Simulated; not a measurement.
# Timings for C9Si: PBE, CCSD(T) and more

C9Si has 10 atoms, and is taken here with a charge of +1 and with spin multiplicity 2. A run at the CCSD(T)/def2-SVP level (144 basis functions) finished in 2.7 min, on 4 threads of an Arm Neoverse V1, building on an earlier run.

Neighbour distances: Si–C 1.83 Å, C–C 1.29 to 1.48 Å. Single points, run with an electronic-structure code. Settings: unrestricted; no search from other starts. Each run used 4 threads of an Arm Neoverse V1.

| Method | Basis | Energy (hartree) | Correlation energy (hartree) | Wall time | Notes |
| --- | --- | --- | --- | --- | --- |
| PBE-D4 | def2-TZVP (316 functions) | −631.35863 | – | 9.0 s | started from an earlier run |
| PBE0-D4 | def2-TZVP (316 functions) | −631.35862 | – | 75 s |  |
| B2PLYP | def2-TZVP (316 functions) | −631.48410 | – | 34 s | 14 frozen orbitals; started from an earlier run |
| CCSD(T) | def2-SVP (144 functions) | −629.94538 | −1.24489 | 2.7 min | 14 frozen orbitals; started from an earlier run |

No ratio to PBE-D4/def2-TZVP is drawn for PBE0-D4/def2-TZVP, B2PLYP/def2-TZVP or CCSD(T)/def2-SVP, because of different settings or a start from an earlier run. ⟨S²⟩ of the unrestricted determinant reaches 1.92, against 0.75 for a pure spin state. The T1 diagnostic reaches 0.065, so coupled cluster is less dependable here than usual.

The CCSD(T)/def2-SVP run was launched with `dft run in.yaml --threads 4 --pin off --events-out ev --progress --plain --max-ram 4787MiB`.

Each time is the wall time of a single run on a host shared with other jobs, which makes it rough. The times of the program are those of a development build of December 2026. The results hold for the settings shown, and need not be converged.
